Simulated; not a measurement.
# Timings for BaCaCeZrO6: PBE and r²SCAN

The system is a periodic cell of composition BaCaCeZrO6. A run at the r²SCAN level (20 atoms, 4×4×3 k mesh) took 3.5 min, on 1 thread of an Intel Xeon Platinum 8488C (Sapphire Rapids). Every run below took under five minutes.

Cell: 20 atoms, space group P-1, edges of 5.974, 6.047 and 8.544 Å, angles of 89.7°, 89.8° and 90°, 15.43 Å³ per atom. Single points with forces, stress, populations and field gradients, computed with an electronic-structure code. Settings: a 4×4×3 k mesh; no spin polarisation. Each one ran with 1 thread of an Intel Xeon Platinum 8488C (Sapphire Rapids).
- PBE (plane waves to 420 eV with PAW): 55 s; gap 2.25 eV, pressure −1.5 GPa, largest force 0.211 eV/Å
- r²SCAN (plane waves to 500 eV with PAW): 3.5 min; gap 2.53 eV, pressure −3.9 GPa, largest force 0.234 eV/Å

No ratio is drawn from the two times, since the runs differ in settings.

The r²SCAN run was launched with `dft run input.yaml --threads 1 --pin off --max-ram 2560MiB --backend cpu --events-out ev --progress --plain --runs-dir out`.

Each time is the wall time of a single run on a shared host, where other jobs can slow it. The times of the program are those of a development build of December 2026. Gaps are read on the k mesh, which can miss the band edges. The results hold for the settings shown, and need not be converged.
